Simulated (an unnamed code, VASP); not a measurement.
# TiHgS3: PBEsol and r²SCAN

The system is a crystal of composition TiHgS3. A relaxation of cell and atoms at the r²SCAN+rVV10 level (10 atoms, 4×4×4 k mesh) needed 1.9 min in the unnamed code, on 4 threads of an Arm Neoverse V1.

Starting cell: 10 atoms, space group R-3, edges of 6.854 Å, angles of 54.9°, 20.05 Å³ per atom. Relaxation of cell and atoms, computed with the unnamed code. Further output: fields on a grid. Settings: plane waves to 500 eV with PAW; a 4×4×4 k mesh; no spin polarisation. r²SCAN+rVV10 took 1.9 min on 4 threads of an Arm Neoverse V1. Result: relaxed volume 20.56 Å³/atom, gap 0.69 eV.

The cell is the same as at the start above. Single point with forces and stress, run with VASP 6.6.1. Settings: plane waves to 500 eV with PAW (Hg, S, Ti_sv); a 4×4×4 k mesh; no spin polarisation; PBEsol. Result: gap 0.52 eV, pressure 0.2 GPa, largest force 0.038 eV/Å.

The r²SCAN+rVV10 run was launched with `dft run input.yaml --threads 4 --pin off --max-ram 4608MiB --backend cpu --events-out ev --progress --plain --runs-dir out`.

Each time is the wall time of a single run on a shared host, where other jobs can slow it. The times of the unnamed code are those of a development build of December 2026. Gaps are read on the k mesh, which can miss the band edges. The results hold for the settings shown, and need not be converged.
